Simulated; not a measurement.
# What BLYP and CCSD(T) cost for CH3FISi

CH3FISi (SMILES C[Si](F)I) has 7 atoms, and is taken here as neutral and with spin multiplicity 4, which need not be its ground state. A run at the CCSD(T)/def2-SVP level (87 basis functions) finished in 4.4 min, on 1 thread of an Arm Neoverse V2. Every run below took under five minutes.

Neighbour distances: Si–I 2.45 Å, Si–F 1.60 Å, Si–C 1.86 Å, C–H 1.09 Å. Single points, run with an electronic-structure code. Settings: def2-SVP (87 functions); unrestricted; core potential. Each one ran with 1 thread of an Arm Neoverse V2.

| Method | Energy (hartree) | Correlation energy (hartree) | Wall time | Notes |
| --- | --- | --- | --- | --- |
| BLYP | −726.48437 | – | 32 s |  |
| SVWN5 | −724.00477 | – | 14 s |  |
| r²SCAN | −726.60739 | – | 95 s |  |
| HF | −724.28533 | – | 21 s |  |
| B3LYP | −726.69031 | – | 54 s |  |
| BHLYP | −726.46406 | – | 38 s |  |
| PBE0 | −726.33074 | – | 43 s |  |
| MP2 | −724.79199 | −0.50666 | 25 s | 11 frozen orbitals |
| CCSD(T) | −724.84135 | −0.55602 | 4.4 min | 11 frozen orbitals |

No ratio to BLYP is drawn for the higher levels, because of different settings or searches for a lower state. MP2 gives 91 % of the correlation energy of CCSD(T).

The CCSD(T) run was launched with `dft run job.yaml --threads 1 --pin off --max-ram 2610MiB --events-out events.jsonl --progress --plain --runs-dir runs`.

Times are wall-clock times, each measured once on a host shared with other jobs, which makes it rough. The times of the program are those of a development build of December 2026. Unless noted, its times include a search for a lower state from other starts. Results belong to these settings; their convergence is not shown here.
